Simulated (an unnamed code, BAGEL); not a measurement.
# How long does B3LYP take for CH6OSSi?

CH6OSSi (SMILES OC[SiH2]S) has 10 atoms, and is taken here as neutral and with spin multiplicity 1. A run at the B3LYP/def2-SVP level (94 basis functions) finished in 11 s in BAGEL, on 1 thread of an Arm Neoverse V1. Every run below took under five minutes.

Neighbour distances at the start include: Si–S 2.16 Å, Si–C 1.91 Å, C–O 1.43 Å, S–H 1.37 Å. Geometry optimisations, computed with the unnamed code. Each one ran with 1 thread of an Intel Xeon at 2.5 GHz (Skylake/Cascade Lake).

| Method | Basis | Energy (hartree) | Dipole (D) | Wall time |
| --- | --- | --- | --- | --- |
| PBE-D4 | def2-SVP (94 functions) | −803.87315 | 3.03 | 47 s |
| r²SCAN-D4 | def2-SVP (94 functions) | −804.21489 | 3.07 | 2.0 min |
| r²SCAN-D4 | def2-TZVP (172 functions) | −804.59316 | 2.69 | 4.4 min |

No ratio to PBE-D4/def2-SVP is drawn for r²SCAN-D4/def2-SVP or r²SCAN-D4/def2-TZVP, because of different settings or possibly different numbers of steps.

Another geometry was used too. Neighbour distances include: Si–S 2.13 Å, Si–C 1.89 Å, C–O 1.42 Å, S–H 1.35 Å. Single points, run with BAGEL 1.2.2. Settings: def2-SVP (94 functions); density fitting with qzvpp-jkfit. Each one ran with 1 thread of an Arm Neoverse V1.

| Method | Energy (hartree) | HOMO–LUMO gap (eV) | Dipole (D) | Wall time |
| --- | --- | --- | --- | --- |
| HF | −802.39594 | 14.25 | 2.95 | 1.8 s |
| B3LYP | −804.36711 | 7.40 | 2.72 | 11 s |

No ratio is drawn from the two times, because of a very short run.

The B3LYP/def2-SVP run was launched with `BAGEL_NUM_THREADS=1 BAGEL calc.json > calc.out`.

Times are wall-clock times, each measured once on a host shared with other jobs, which makes it rough. The unnamed code was a development build of December 2026, and later builds may differ in speed. Unless noted, its times include a search for a lower state from other starts. The results hold for the settings shown, and need not be converged.
